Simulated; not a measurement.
Sn4O5 at 3 levels of theory: results, times and hardware

Sn4O5 has 9 atoms, and is taken here with a charge of −1 and with spin multiplicity 2. A run at the B2PLYP/def2-SVP level (174 basis functions) needed 22 s, on 4 threads of an AMD EPYC 7B13 (Zen 3), building on an earlier run.

Neighbour distances: Sn–Sn 3.28 to 3.43 Å, Sn–O 2.14 to 2.35 Å, O–O 1.49 Å. Single points, run with an electronic-structure code. Settings: def2-SVP (174 functions); unrestricted; no search from other starts; core potential. Hardware for each run: 4 threads of an AMD EPYC 7B13 (Zen 3).

Method   Energy (hartree)  Wall time  Notes
PBE-D4   −1232.90739       7.5 s      started from an earlier run
PBE0-D4  −1232.87708       20 s
B2PLYP   −1231.83558       22 s       21 frozen orbitals; started from an earlier run

No ratio to PBE-D4 is drawn for PBE0-D4 or B2PLYP, because of different settings or a start from an earlier run. The highest filled level lies above zero in at least one run, where the extra charge is then held only by the finite basis.

The B2PLYP run was launched with:
    dft run in.yaml --threads 4 --pin off --events-out ev --progress --plain --max-ram 4787MiB

Times are wall-clock times, each measured once on a host shared with other jobs, which makes it rough. The program was a development build of December 2026, and later builds may differ in speed. Results belong to these settings; their convergence is not shown here.
